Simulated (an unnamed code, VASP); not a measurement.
# How long does r²SCAN take for PdHg3O4?

The system is a crystal of composition PdHg3O4. A relaxation of cell and atoms at the r²SCAN+rVV10 level (8 atoms, 4×8×4 k mesh) took 2.9 min in the unnamed code, on 4 threads of an Arm Neoverse V1.

Starting cell: 8 atoms, space group Pm, edges of 5.763, 3.127 and 6.614 Å, angles of 90°, 90.6° and 90°, 14.90 Å³ per atom. Relaxation of cell and atoms, computed with the unnamed code. Settings: plane waves to 500 eV with PAW; a 4×8×4 k mesh; no spin polarisation. r²SCAN+rVV10 took 2.9 min on 4 threads of an Arm Neoverse V1. Result: relaxed volume 14.93 Å³/atom, no gap.

The cell is the same as at the start above. Single point with forces, stress and fields on a grid, computed with VASP 6.6.1. Settings: plane waves to 600 eV with PAW (Hg, O, Pd); a 4×6×4 k mesh; no spin polarisation; PBEsol. Result: no gap, pressure 1.1 GPa, largest force 0.126 eV/Å.

The r²SCAN+rVV10 run was launched with `dft run input.yaml --threads 4 --pin off --max-ram 4608MiB --backend cpu --events-out ev --progress --plain --runs-dir out`.

Each time is the wall time of a single run on a shared host, where other jobs can slow it. The times of the unnamed code are those of a development build of December 2026. Results belong to these settings; their convergence is not shown here.
